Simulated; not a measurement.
# C31H19F3OS4 at 2 levels of theory: results, times and hardware

C31H19F3OS4 has 58 atoms, and is taken here with a charge of +1 and with spin multiplicity 2. A run at the PBE0-D4/def2-SVP level (657 basis functions) needed 26 s, on one NVIDIA H100 GPU and 2 threads of an AMD EPYC 7R13 (Zen 3). Every run below took under a minute.

Neighbour distances include: C–S 1.75 Å, C–F 1.32 to 1.36 Å, C–O 1.36 to 1.42 Å, C–C 1.36 to 1.46 Å. Single points, computed with an electronic-structure code. Settings: def2-SVP (657 functions); unrestricted; no search from other starts; density fitting. Each run used one NVIDIA H100 GPU and 2 threads of an AMD EPYC 7R13 (Zen 3).

| Method | Energy (hartree) | Wall time | Notes |
| --- | --- | --- | --- |
| PBE-D4 | −3155.96280 | 14 s | started from an earlier run |
| PBE0-D4 | −3156.13844 | 26 s |  |

No ratio is drawn from the two times, since the runs differ in settings. A busy host probably lengthened the run of PBE0-D4.

The PBE0-D4 run was launched with `dft run in.yaml --threads 2 --pin off --events-out ev --progress --plain --max-ram 32768MiB --backend cuda --devices 0, --max-vram 18GiB`.

Each time is the wall time of a single run on a shared host, where other jobs can slow it. Other jobs may have used the GPU too. The program was a development build of December 2026, and later builds may differ in speed. The results hold for the settings shown, and need not be converged.
